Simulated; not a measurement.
# In32CO47 at 2 levels of theory: results, times and hardware

The system is a supercell of composition In32CO47 with a charge of +1 per cell. A run at the HSE06 level (80 atoms, 1×1×1 shifted k mesh) took 80 s, on one NVIDIA GB300 GPU and 8 threads of an Arm Neoverse V2. Every run below took under five minutes.

Cell: 80 atoms, edges of 10.161 Å, angles of 90°, 13.12 Å³ per atom. Single point with forces, populations and analysis of states, computed with an electronic-structure code. Settings: plane waves to 420 eV with PAW; a 1×1×1 shifted k mesh; spin-polarised; symmetry off; total moment held. HSE06 took 80 s on one NVIDIA GB300 GPU and 8 threads of an Arm Neoverse V2. Result: gap 1.46 eV, largest force 0.188 eV/Å, net moment 1.00 μB.

Starting cell: 80 atoms, edges of 10.161 Å, angles of 90°, 13.12 Å³ per atom. Its atoms' positions may differ from those above. Relaxation of the atoms, computed with an electronic-structure code. Further output: populations. Settings: plane waves to 420 eV with PAW; a 1×1×1 shifted k mesh; spin-polarised; symmetry off. PBEsol took 10 s on one NVIDIA GB300 GPU and 8 threads of an Arm Neoverse V2. Result: gap 0.95 eV, net moment 3.00 μB.

The HSE06 run was launched with `dft run in.yaml --threads 8 --pin off --max-ram 118750MiB --runs-dir r --events-out ev --progress --plain --backend cuda --devices 0,`.

Times are wall-clock times, each measured once on a shared host, where other jobs can slow it. Other jobs may have used the GPU too. The program was a development build of December 2026, and later builds may differ in speed. With spin, its times can include a search for a lower state. Gaps lie between the cell's highest filled and lowest empty level on the k mesh. The results hold for the settings shown, and need not be converged.
